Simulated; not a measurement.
# What PBE and HSE06 cost for Si23O48

The system is a supercell of composition Si23O48 with a charge of −1 per cell. A run at the HSE06 level (71 atoms, 1×1×1 k mesh) took 40 s, on one NVIDIA H100 GPU and 4 threads of an AMD EPYC 7R13 (Zen 3), building on an earlier run. Every run below took under a minute.

Cell: 71 atoms, edges of 10.042, 10.042 and 11.019 Å, angles of 90°, 90° and 120°, 13.55 Å³ per atom. Single points with forces, computed with an electronic-structure code. Settings: spin-polarised; total moment held. Each run used one NVIDIA H100 GPU and 4 threads of an AMD EPYC 7R13 (Zen 3).
- PBE (plane waves to 420 eV with PAW (an earlier set); 2×2×2 shifted mesh; started from an earlier run; also populations, field gradients and analysis of states): 14 s; gap 0.37 eV, largest force 0.044 eV/Å, net moment 3.00 μB
- r²SCAN (plane waves to 500 eV with PAW (an earlier set); 1×1×1 mesh): 4.7 s; gap 0.54 eV, largest force 0.740 eV/Å, net moment 3.00 μB
- HSE06 (plane waves to 420 eV with PAW (an earlier set); 1×1×1 mesh; started from an earlier run; also populations, field gradients and analysis of states): 40 s; gap 1.14 eV, largest force 1.562 eV/Å, net moment 3.00 μB

No ratio to PBE is drawn for r²SCAN or HSE06, since the runs differ in settings.

Times are wall-clock times, each measured once on a host shared with other jobs, which makes it rough. Other jobs may have used the GPU too. The times of the program are those of a development build of December 2026. With spin, its times can include a search for a lower state. Gaps lie between the cell's highest filled and lowest empty level on the k mesh. The 1×1×1 mesh is coarse, and a denser one would cost more. Results belong to these settings; their convergence is not shown here.
